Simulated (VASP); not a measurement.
Timings for C62N: PBE and HSE06

The system is a periodic cell of composition C62N with a charge of −1 per cell. A run at the HSE06 level (63 atoms, 1×1×1 k mesh) needed 6.0 min in VASP, with 4 MPI ranks on an Intel Xeon Platinum 8375C (Ice Lake).

Cell: 63 atoms, space group R3m, edges of 7.134 Å, angles of 90°, 5.76 Å³ per atom. Single points with forces, stress and populations, computed with VASP 6.6.1. Settings: a 1×1×1 k mesh; spin-polarised.

Method  Basis               Largest force (eV/Å)  Net moment (μB)  Wall time  Hardware                                             Notes
PBE     PAW (C, N), 600 eV  3.213                 2.00             9.6 min    1 MPI rank, AMD EPYC 7R43 (Zen 3)
HSE06   PAW (C, N), 520 eV  3.765                 2.00             6.0 min    4 MPI ranks, Intel Xeon Platinum 8375C (Ice Lake)    PRECFOCK = Fast
HSE06   PAW (C, N), 520 eV  3.766                 2.01             5.4 min    1 × NVIDIA H100 + 1 MPI rank, AMD EPYC 7R13 (Zen 3)  PRECFOCK = Fast

No ratio to PBE is drawn for HSE06 (CPU) or HSE06 (GPU), since the runs differ in hardware and settings. The forces show that the atoms are well away from equilibrium. The times of HSE06 (CPU) and HSE06 (GPU) include a first step with PBE, which took 78 s and 69 s. A busy host probably lengthened the run of PBE.

Each step of the HSE06 (CPU) run was launched with:
    mpirun -np 4 vasp_gam > vasp.out

Times are wall-clock times, each measured once on a shared host, where other jobs can slow it. Other jobs may have used the GPU too. The 1×1×1 mesh is coarse, and a denser one would cost more. The results hold for the settings shown, and need not be converged.
